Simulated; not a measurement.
# Zr4Sb: results and run times by method

The system is a crystal of composition Zr4Sb. A run at the r²SCAN level (10 atoms, 6×6×6 k mesh) finished in 34 s, on 1 thread of an AMD EPYC 9R45 (Zen 5). Every run below took under five minutes.

Cell: 10 atoms, space group P4/nbm, edges of 6.551, 6.551 and 5.696 Å, angles of 90°, 24.44 Å³ per atom. Single points with forces and stress, run with an electronic-structure code. Settings: a 6×6×6 k mesh; no spin polarisation. Each run used 1 thread of an AMD EPYC 9R45 (Zen 5).
- PBE (plane waves to 420 eV with PAW; also bands on a path, DOS, Bader charges, populations and fields on a grid): 2.2 min; no gap, pressure 0.0 GPa, largest force 0.002 eV/Å
- r²SCAN (plane waves to 500 eV with PAW): 34 s; no gap, pressure −0.1 GPa, largest force 0.071 eV/Å

No ratio is drawn from the two times, since the runs differ in settings.

The r²SCAN run was launched with `dft run input.yaml --threads 1 --pin off --max-ram 2560MiB --backend cpu --events-out ev --progress --plain --runs-dir out`.

Times are wall-clock times, each measured once on a shared host, where other jobs can slow it. The times of the program are those of a development build of December 2026. Results belong to these settings; their convergence is not shown here.
